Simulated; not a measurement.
# C8H16 at 7 levels of theory: results, times and hardware

C8H16 has 24 atoms, and is taken here with a charge of +1 and with spin multiplicity 2. A run at the MP2/def2-QZVPP level (936 basis functions) finished in 23 s, on one NVIDIA H100 GPU and 4 threads of an AMD EPYC 7R13 (Zen 3). Every run below took under a minute.

Neighbour distances: C–C 1.33 to 1.55 Å, C–H 1.08 to 1.10 Å. Single points, run with an electronic-structure code. Settings: unrestricted. Each run used one NVIDIA H100 GPU and 4 threads of an AMD EPYC 7R13 (Zen 3).

| Method | Basis | Energy (hartree) | Correlation energy (hartree) | Wall time | Notes |
| --- | --- | --- | --- | --- | --- |
| PBE-D4 | def2-TZVPP (472 functions) | −313.83379 | – | 7.5 s |  |
| r²SCAN-D4 | def2-TZVPP (472 functions) | −314.07533 | – | 6.0 s |  |
| B3LYP-D4 | def2-TZVPP (472 functions) | −314.30924 | – | 7.0 s |  |
| PBE0-D4 | def2-TZVPP (472 functions) | −313.88741 | – | 4.4 s |  |
| ωB97M-V | def2-TZVPP (472 functions) | −314.08088 | – | 8.5 s |  |
| B2PLYP | def2-TZVPP (472 functions) | −313.95250 | – | 11 s | 8 frozen orbitals |
| MP2 | def2-TZVPP (472 functions) | −313.40854 | −1.33131 | 8.0 s | 8 frozen orbitals |
| MP2 | def2-QZVPP (936 functions) | −313.50645 | −1.41460 | 23 s | 8 frozen orbitals |

No ratio to PBE-D4/def2-TZVPP is drawn for the higher levels, because of different settings or searches for a lower state.

The MP2/def2-QZVPP run was launched with `dft run in.yaml --threads 4 --pin off --events-out ev --progress --plain --max-ram 66560MiB --backend cuda --devices 0, --max-vram 37GiB`.

Each time is the wall time of a single run on a shared host, where other jobs can slow it. Other jobs may have used the GPU too. The program was a development build of December 2026, and later builds may differ in speed. Unless noted, its times include a search for a lower state from other starts. The results hold for the settings shown, and need not be converged.
